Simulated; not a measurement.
# Timings for Ga2AlSb3: PBE and r²SCAN

The system is a crystal of composition Ga2AlSb3. A run at the r²SCAN level (6 atoms, 12×12×4 k mesh) needed 29 s, on 4 threads of an Arm Neoverse V2, building on an earlier run.

Cell: 6 atoms, space group P3m1, edges of 4.397, 4.397 and 10.767 Å, angles of 90°, 90° and 120°, 30.05 Å³ per atom. Single points, run with an electronic-structure code. Settings: no spin polarisation. Hardware for each run: 4 threads of an Arm Neoverse V2.

| Method | Basis | k mesh | Gap (eV) | Pressure (GPa) | Largest force (eV/Å) | Wall time | Notes |
| --- | --- | --- | --- | --- | --- | --- | --- |
| PBE | PAW, 420 eV | 6×6×2 | none | 0.0 | 0.006 | 2.6 s | also forces and stress |
| r²SCAN | PAW, 500 eV | 12×12×4 | 0.43 | – | – | 29 s | started from an earlier run; also analysis of states |

No cost ratio is given, since the runs differ in settings.

The r²SCAN run was launched with `dft run input.yaml --threads 4 --pin off --max-ram 8192MiB --backend cpu --events-out ev --progress --plain --runs-dir out`.

Times are wall-clock times, each measured once on a host shared with other jobs, which makes it rough. The program was a development build of December 2026, and later builds may differ in speed. Gaps are read on the k mesh, which can miss the band edges. The results hold for the settings shown, and need not be converged.
